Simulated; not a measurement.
C4H7BrSi at 2 levels of theory: results, times and hardware

C4H7BrSi (SMILES C#CC(Br)[SiH2]C) has 13 atoms, and is taken here as neutral and with spin multiplicity 1. A run at the r²SCAN-D4/def2-SVP level (141 basis functions) needed 3.9 s, on 2 threads of an Intel Xeon Platinum 8259CL (Cascade Lake). Every run below took under ten seconds.

Neighbour distances include: C–Br 2.00 Å, Si–C 1.89 to 1.93 Å, C–C 1.20 to 1.43 Å, Si–H 1.46 to 1.47 Å. Single points, computed with an electronic-structure code. Each one ran with 2 threads of an Intel Xeon Platinum 8259CL (Cascade Lake).

Method     Basis                     Energy (hartree)  HOMO–LUMO gap (eV)  Wall time  Notes
r²SCAN-D4  def2-SVP (141 functions)  −3019.57043       4.73                3.9 s      no search from other starts
HF         STO-3G (54 functions)     −2983.90539       –                   0.52 s

No ratio is drawn from the two times, since the runs differ in settings.

The r²SCAN-D4/def2-SVP run was launched with:
    dft run input.yaml --threads 2 --pin off --max-ram 5220MiB --events-out events.jsonl --progress --plain --runs-dir runs

Each time is the wall time of a single run on a shared host, where other jobs can slow it. The program was a development build of December 2026, and later builds may differ in speed. Unless noted, its times include a search for a lower state from other starts. The results hold for the settings shown, and need not be converged.
